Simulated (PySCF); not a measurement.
# Timings for EuN4: BLYP, B3LYP and more

EuN4 has 5 atoms, and is taken here with a charge of +3 and with spin multiplicity 1. A run at the B3LYP level (89 basis functions) took 3.0 s in PySCF, on 2 threads of an Arm Neoverse V1, building on an earlier run. Every run below took under ten seconds.

Neighbour distances: Eu–N 2.49 Å, N–N 1.10 Å. Single points with forces, computed with PySCF 2.14.0. Settings: Eu lcecp-1-SVP with ECP52, N def2-SVP (89 functions); density fitting; 6 f electrons in the core, outside the multiplicity; started from an earlier run. Hardware for each run: 2 threads of an Arm Neoverse V1.

| Method | Energy (hartree) | HOMO–LUMO gap (eV) | Wall time |
| --- | --- | --- | --- |
| BLYP | −252.80998 | 3.67 | 3.3 s |
| M06-L | −252.85174 | 4.71 | 4.0 s |
| B3LYP | −252.86509 | 6.05 | 3.0 s |
| CAM-B3LYP | −252.73053 | 9.37 | 4.1 s |

No ratio to BLYP is drawn for M06-L, B3LYP or CAM-B3LYP, because of a start from an earlier run.

The B3LYP run was launched with `OMP_NUM_THREADS=2 python run.py`.

Each time is the wall time of a single run on a host shared with other jobs, which makes it rough. The results hold for the settings shown, and need not be converged.
